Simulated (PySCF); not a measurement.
# C5H3ClOP2 at 2 levels of theory: results, times and hardware

C5H3ClOP2 (SMILES O=Cc1cc(Cl)pcp1) has 12 atoms, and is taken here as neutral and with spin multiplicity 1. An NMR calculation at the PBE0/pcSseg-1 level (189 basis functions) finished in 38 s in PySCF, on 1 thread of an Arm Neoverse V1.

Neighbour distances include: C–Cl 1.74 Å, C–P 1.73 to 1.75 Å, C–O 1.20 Å, C–C 1.37 to 1.47 Å. NMR calculations with field gradients and a triplet excitation, run with PySCF 2.14.0 (with in-house routines). Settings: pcSseg-1 (189 functions); density fitting.

| Method | Mean C shielding (ppm) | Mean H shielding (ppm) | HOMO–LUMO gap (eV) | Wall time | Hardware | Notes |
| --- | --- | --- | --- | --- | --- | --- |
| HCTH407 | 13.7 | 21.54 | 2.35 | 76 s | 1 thread, Intel Xeon Platinum 8259CL (Cascade Lake) |  |
| PBE0 | 8.7 | 21.42 | 4.35 | 38 s | 1 thread, Arm Neoverse V1 | also fields on a grid |

No ratio is drawn from the two times, since the runs differ in hardware and settings.

Each time is the wall time of a single run on a host shared with other jobs, which makes it rough. Results belong to these settings; their convergence is not shown here.
